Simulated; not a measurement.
# What PBE and PBE0 cost for C14H4F6N4S4

C14H4F6N4S4 has 32 atoms, and is taken here with a charge of +1 and with spin multiplicity 2. A run at the PBE0-D4/def2-TZVP level (916 basis functions) needed 19 s, on one NVIDIA H100 GPU and 2 threads of an AMD EPYC 7R13 (Zen 3). Every run below took under a minute.

Neighbour distances include: C–S 1.73 to 1.76 Å, C–F 1.33 to 1.34 Å, C–N 1.30 to 1.36 Å, C–C 1.38 to 1.51 Å. Single points, computed with an electronic-structure code. Settings: def2-TZVP (916 functions); unrestricted; no search from other starts; density fitting. Hardware for each run: one NVIDIA H100 GPU and 2 threads of an AMD EPYC 7R13 (Zen 3).

| Method | Energy (hartree) | Wall time | Notes |
| --- | --- | --- | --- |
| PBE-D4 | −2945.03278 | 16 s | started from an earlier run |
| PBE0-D4 | −2945.13310 | 19 s |  |

No cost ratio is given, since the runs differ in settings.

The PBE0-D4 run was launched with `dft run in.yaml --threads 2 --pin off --events-out ev --progress --plain --max-ram 32768MiB --backend cuda --devices 0, --max-vram 18GiB`.

Each time is the wall time of a single run on a shared host, where other jobs can slow it. Other jobs may have used the GPU too. The times of the program are those of a development build of December 2026. Results belong to these settings; their convergence is not shown here.
